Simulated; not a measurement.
How long does CCSD(T) take for C10H20N2?

C10H20N2 (SMILES CC(C)(C)N=CC=NC(C)(C)C) has 32 atoms, and is taken here as neutral and with spin multiplicity 1. A run at the CCSD(T)/def2-TZVPP level (652 basis functions) needed 2.0 min, on one NVIDIA H100 GPU and 11 threads of an AMD EPYC 7R13 (Zen 3). Every run below took under five minutes.

Neighbour distances: C–N 1.26 to 1.46 Å, C–C 1.46 to 1.53 Å, C–H 1.09 Å. Single points, computed with an electronic-structure code. Hardware for each run: one NVIDIA H100 GPU and 11 threads of an AMD EPYC 7R13 (Zen 3).

Method      Basis                        Energy (hartree)  Correlation energy (hartree)  HOMO–LUMO gap (eV)  Wall time  Notes
LDA         def2-TZVPP (652 functions)   −498.18777        –                             3.38                4.0 s
revPBE-D4   def2-TZVPP (652 functions)   −502.71078        –                             3.52                3.0 s
B97M-V      def2-TZVPP (652 functions)   −502.78325        –                             4.22                4.7 s
r²SCAN-D4   def2-TZVPP (652 functions)   −502.48184        –                             3.91                3.4 s      also forces
HSE06-D4    def2-TZVPP (652 functions)   −502.15790        –                             5.17                3.9 s
PBE0-D4     def2-TZVPP (652 functions)   −502.18991        –                             5.96                3.5 s
r²SCANh-D4  def2-TZVPP (652 functions)   −502.46133        –                             4.83                5.5 s
B2PLYP      def2-TZVPP (652 functions)   −502.31892        –                             –                   5.5 s      12 frozen orbitals
MP2         def2-QZVPP (1284 functions)  −501.66725        −2.26034                      –                   11 s       12 frozen orbitals
RPA@PBE     def2-TZVPP (652 functions)   −502.75506        −3.49154                      –                   6.5 s      12 frozen orbitals
CCSD(T)     def2-TZVPP (652 functions)   −501.70419        −2.32017                      –                   2.0 min    12 frozen orbitals

No ratio to LDA/def2-TZVPP is drawn for the higher levels, because of different settings or a GPU on a shared host.

The CCSD(T)/def2-TZVPP run was launched with:
    dft run in.yaml --threads 11 --pin off --events-out ev --progress --plain --max-ram 174080MiB --backend cuda --devices 0, --max-vram 75GiB

Each time is the wall time of a single run on a host shared with other jobs, which makes it rough. The program was a development build of December 2026, and later builds may differ in speed. Unless noted, its times include a search for a lower state from other starts. Results belong to these settings; their convergence is not shown here.
